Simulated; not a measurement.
How long does r²SCAN take for CH7SeSn?

CH7SeSn has 10 atoms, and is taken here with a charge of +1 and with spin multiplicity 1. A run at the r²SCAN-D4/def2-SVP level (107 basis functions) took 2.0 s, on 2 threads of an Intel Xeon at 2.7 GHz. Every run below took under ten seconds.

Neighbour distances: Sn–Se 2.77 Å, Sn–H 1.85 Å, Se–H 1.45 to 1.46 Å, C–H 1.08 to 1.10 Å. No bond of normal length joins CH4 and SnH3Se, which come within 2.69 Å. Single points, computed with an electronic-structure code. Each run used 2 threads of an Intel Xeon at 2.7 GHz.

Method     Basis                     Energy (hartree)  Wall time  Notes
r²SCAN-D4  def2-SVP (107 functions)  −2657.61669       2.0 s      no search from other starts; core potential
HF         STO-3G (57 functions)     −8378.12259       0.81 s

No ratio is drawn from the two times, since the runs differ in settings.

The r²SCAN-D4/def2-SVP run was launched with:
    dft run input.yaml --threads 2 --pin off --max-ram 4350MiB --events-out events.jsonl --progress --plain --runs-dir runs

Each time is the wall time of a single run on a host shared with other jobs, which makes it rough. The program was a development build of December 2026, and later builds may differ in speed. Unless noted, its times include a search for a lower state from other starts. The results hold for the settings shown, and need not be converged.
